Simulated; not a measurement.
The cost of calculations on CdSnN2

The system is a crystal of composition CdSnN2. A run at the HSE06 level (8 atoms, 6×6×2 k mesh) took 48 s, on one NVIDIA H100 GPU and 2 threads of an AMD EPYC 7R13 (Zen 3). Every run below took under a minute.

Cell: 8 atoms, space group P-3m1, edges of 3.749, 3.749 and 9.847 Å, angles of 90°, 90° and 120°, 14.98 Å³ per atom. Single points with forces, stress and bands on a path, computed with an electronic-structure code. Settings: no spin polarisation.

Method  Basis        k mesh   Gap (eV)  Pressure (GPa)  Largest force (eV/Å)  Wall time  Hardware                                            Notes
PBE     PAW, 420 eV  12×12×4  none      4.4             0.178                 14 s       2 threads, AMD EPYC 7R13 (Zen 3)                    also fields on a grid
r²SCAN  PAW, 500 eV  12×12×4  none      0.0             0.002                 20 s       2 threads, AMD EPYC 7R13 (Zen 3)
HSE06   PAW, 420 eV  6×6×2    none      −1.3            0.113                 48 s       1 × NVIDIA H100 + 2 threads, AMD EPYC 7R13 (Zen 3)

No ratio to PBE is drawn for r²SCAN or HSE06, since the runs differ in hardware or settings. A busy host probably lengthened the runs of PBE and HSE06.

Starting cell: 8 atoms, space group P-3m1, edges of 3.783, 3.783 and 10.019 Å, angles of 90°, 90° and 120°, 15.53 Å³ per atom. Relaxation of cell and atoms, computed with an electronic-structure code. Settings: plane waves to 500 eV with PAW; a 12×12×2 k mesh; no spin polarisation. r²SCAN took 49 s on 2 threads of an AMD EPYC 7R13 (Zen 3). Result: relaxed volume 14.98 Å³/atom, no gap.

The r²SCAN (relaxation) run was launched with:
    dft run input.yaml --threads 2 --pin off --max-ram 20275MiB --backend cpu --events-out ev --progress --plain --runs-dir out

Times are wall-clock times, each measured once on a shared host, where other jobs can slow it. Other jobs may have used the GPU too. The times of the program are those of a development build of December 2026. The results hold for the settings shown, and need not be converged.
